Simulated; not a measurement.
How long does CCSDT(Q) take for CBCl?

CBCl has 3 atoms, and is taken here as neutral and with spin multiplicity 5, which need not be its ground state. A run at the CCSDT(Q)/cc-pVDZ level (46 basis functions) finished in 2.7 min, on 1 thread of an Intel Xeon at 2.5 GHz. Every run below took under five minutes.

Neighbour distances: B–Cl 1.67 Å, B–C 1.46 Å. Single points, computed with an electronic-structure code. Settings: cc-pVDZ (46 functions); unrestricted. Hardware for each run: 1 thread of an Intel Xeon at 2.5 GHz.

Method    Energy (hartree)  Correlation energy (hartree)  Wall time  Notes
PBE       −522.55338        –                             13 s
r²SCAN    −522.77764        –                             13 s
HF        −521.81692        –                             6.0 s
B3LYP     −522.84477        –                             4.6 s
PBE0      −522.60467        –                             6.0 s
ωB97M-V   −522.78296        –                             38 s
B2PLYP    −522.61409        –                             9.1 s      7 frozen orbitals
RPA@PBE   −522.23014        −0.43633                      17 s       7 frozen orbitals
CCSD(T)   −522.09718        −0.28026                      23 s       7 frozen orbitals
CCSDT(Q)  −522.09879        −0.28186                      2.7 min    7 frozen orbitals

No ratio to PBE is drawn for the higher levels, because of searches for a lower state. CCSDT(Q) lies 1.61 millihartree below CCSD(T). A busy host probably lengthened these runs.

The CCSDT(Q) run was launched with:
    dft run in.yaml --threads 1 --pin off --events-out ev --progress --plain --max-ram 2393MiB

Times are wall-clock times, each measured once on a host shared with other jobs, which makes it rough. The program was a development build of December 2026, and later builds may differ in speed. Unless noted, its times include a search for a lower state from other starts. The results hold for the settings shown, and need not be converged.
